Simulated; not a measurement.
# GaNH3OCl at 12 levels of theory: results, times and hardware

GaNH3OCl has 7 atoms, and is taken here as neutral and with spin multiplicity 1. A run at the CCSD(T)/def2-TZVPP level (194 basis functions) finished in 89 s, on 4 threads of an Intel Xeon at 2.5 GHz. Every run below took under five minutes.

Neighbour distances include: Ga–Cl 2.14 Å, Ga–O 1.77 Å, Ga–N 1.80 Å, O–H 0.96 Å. The geometry need not be a minimum. Single points, computed with an electronic-structure code. Each one ran with 4 threads of an Intel Xeon at 2.5 GHz.

| Method | Basis | Energy (hartree) | Correlation energy (hartree) | HOMO–LUMO gap (eV) | Wall time | Notes |
| --- | --- | --- | --- | --- | --- | --- |
| LDA | def2-TZVPP (194 functions) | −2511.51725 | – | – | 3.0 s |  |
| PBE-D4 | def2-TZVPP (194 functions) | −2516.40302 | – | – | 4.0 s |  |
| B97M-V | def2-TZVPP (194 functions) | −2516.50077 | – | – | 11 s |  |
| r²SCAN-D4 | def2-TZVPP (194 functions) | −2516.92059 | – | – | 6.5 s |  |
| HF | STO-3G (40 functions) | −2484.90205 | – | – | 0.61 s |  |
| B3LYP-D4 | def2-TZVPP (194 functions) | −2517.09900 | – | – | 4.9 s |  |
| PBE0-D4 | def2-TZVPP (194 functions) | −2516.48105 | – | 7.13 | 6.0 s |  |
| ωB97M-V | def2-TZVPP (194 functions) | −2516.85632 | – | – | 9.0 s |  |
| B2PLYP | def2-TZVPP (194 functions) | −2516.44402 | – | – | 9.0 s | 16 frozen orbitals |
| MP2 | def2-QZVPP (363 functions) | −2515.23367 | −1.17128 | – | 37 s | 16 frozen orbitals |
| RPA@PBE | def2-TZVPP (194 functions) | −2515.27975 | −1.34212 | – | 9.1 s | 16 frozen orbitals |
| CCSD(T) | def2-TZVPP (194 functions) | −2514.92262 | −0.92002 | – | 89 s | 16 frozen orbitals |

With matching settings and hardware, B2PLYP/def2-TZVPP took about 2.3 times as long as PBE-D4/def2-TZVPP, RPA@PBE/def2-TZVPP about 2.3 times and CCSD(T)/def2-TZVPP about 22 times. No ratio to PBE-D4/def2-TZVPP is drawn for MP2/def2-QZVPP, since the runs differ in settings.

The CCSD(T)/def2-TZVPP run was launched with `dft run in.yaml --threads 4 --pin off --events-out ev --progress --plain --max-ram 9574MiB`.

Times are wall-clock times, each measured once on a host shared with other jobs, which makes it rough. The times of the program are those of a development build of December 2026. Unless noted, its times include a search for a lower state from other starts. Results belong to these settings; their convergence is not shown here.
